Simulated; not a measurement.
Timings for CuN2H4: PBE, CCSD(T) and more

CuN2H4 has 7 atoms, and is taken here with a charge of −1 and with spin multiplicity 1. A run at the CCSD(T)/def2-TZVPPD level (209 basis functions) finished in 33 s, on 4 threads of an Intel Xeon Platinum 8488C (Sapphire Rapids), building on an earlier run.

Neighbour distances: Cu–N 1.86 Å, N–H 1.02 Å. Single points, run with an electronic-structure code. Settings: no search from other starts; started from an earlier run. Each one ran with 4 threads of an Intel Xeon Platinum 8488C (Sapphire Rapids).

Method     Basis                        Energy (hartree)  Correlation energy (hartree)  HOMO–LUMO gap (eV)  Wall time  Notes
PBE-D4     def2-TZVPD (158 functions)   −1752.17617       –                             2.63                0.75 s
revPBE-D4  def2-TZVPD (158 functions)   −1752.42663       –                             2.59                0.80 s
r²SCAN-D4  def2-TZVPD (158 functions)   −1752.46923       –                             3.17                1.5 s      also forces
HF         def2-TZVPD (158 functions)   −1750.19680       –                             9.00                0.60 s
B3LYP-D4   def2-TZVPD (158 functions)   −1752.60448       –                             4.13                1.1 s
HSE06-D4   def2-TZVPD (158 functions)   −1752.15418       –                             3.77                1.1 s
PBE0-D4    def2-TZVPD (158 functions)   −1752.16355       –                             4.51                1.1 s
MP2        def2-TZVPD (158 functions)   −1751.14200       −0.94519                      –                   1.2 s      11 frozen orbitals
RPA@PBE    def2-TZVPD (158 functions)   −1751.42620       −1.29502                      –                   1.7 s      11 frozen orbitals
CCSD(T)    def2-TZVPPD (209 functions)  −1751.20826       −1.00705                      –                   33 s       11 frozen orbitals

No ratio to PBE-D4/def2-TZVPD is drawn for the higher levels, because of different settings or a start from an earlier run. The highest filled level lies above zero in at least one run, where the extra charge is then held only by the finite basis.

The CCSD(T)/def2-TZVPPD run was launched with:
    dft run in.yaml --threads 4 --pin off --events-out ev --progress --plain --max-ram 3916MiB

Times are wall-clock times, each measured once on a host shared with other jobs, which makes it rough. The times of the program are those of a development build of December 2026. The results hold for the settings shown, and need not be converged.
